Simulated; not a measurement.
What LDA and CCSD(T) cost for CH7BGeO2

CH7BGeO2 (SMILES [CH3][GeH2][B](O)O) has 12 atoms, and is taken here as neutral and with spin multiplicity 1. A run at the CCSD(T)/def2-TZVPP level (270 basis functions) finished in 5.9 min, on 4 threads of an Arm Neoverse V2.

Neighbour distances include: Ge–C 1.96 Å, B–Ge 2.09 Å, B–O 1.36 Å, Ge–H 1.55 Å. Single points, run with an electronic-structure code. Each run used 4 threads of an Arm Neoverse V2.

Method     Basis                       Energy (hartree)  Correlation energy (hartree)  HOMO–LUMO gap (eV)  Dipole (D)  Wall time  Notes
LDA        def2-TZVPP (270 functions)  −2289.89965       –                             5.35                –           1.4 s
BLYP-D4    def2-TZVPP (270 functions)  −2294.82250       –                             5.44                –           2.6 s
B97M-V     def2-TZVPP (270 functions)  −2294.39767       –                             5.96                –           10 s
r²SCAN-D4  def2-TZVPP (270 functions)  −2294.69575       –                             5.97                1.74        6.0 s      also forces
HSE06-D4   def2-TZVPP (270 functions)  −2294.30470       –                             6.78                –           4.2 s
PBE0-D4    def2-TZVPP (270 functions)  −2294.31597       –                             7.56                –           3.5 s
ωB97X-V    def2-TZVPP (270 functions)  −2294.55996       –                             11.90               –           9.5 s
B2PLYP     def2-TZVPP (270 functions)  −2294.28771       –                             –                   –           7.0 s      13 frozen orbitals
MP2        def2-QZVPP (527 functions)  −2293.31470       −1.34185                      –                   –           29 s       13 frozen orbitals
RPA@PBE    def2-TZVPP (270 functions)  −2293.47544       −1.62479                      –                   –           7.0 s      13 frozen orbitals
CCSD(T)    def2-TZVPP (270 functions)  −2293.01144       −1.09075                      –                   –           5.9 min    13 frozen orbitals

At the same numerical settings on the same kind of machine, B2PLYP/def2-TZVPP took about 5.0 times as long as LDA/def2-TZVPP, RPA@PBE/def2-TZVPP about 5.0 times and CCSD(T)/def2-TZVPP about 250 times. No ratio to LDA/def2-TZVPP is drawn for r²SCAN-D4/def2-TZVPP or MP2/def2-QZVPP, since the runs differ in settings.

The CCSD(T)/def2-TZVPP run was launched with:
    dft run in.yaml --threads 4 --pin off --events-out ev --progress --plain --max-ram 10444MiB

Each time is the wall time of a single run on a host shared with other jobs, which makes it rough. The times of the program are those of a development build of December 2026. Unless noted, its times include a search for a lower state from other starts. The results hold for the settings shown, and need not be converged.
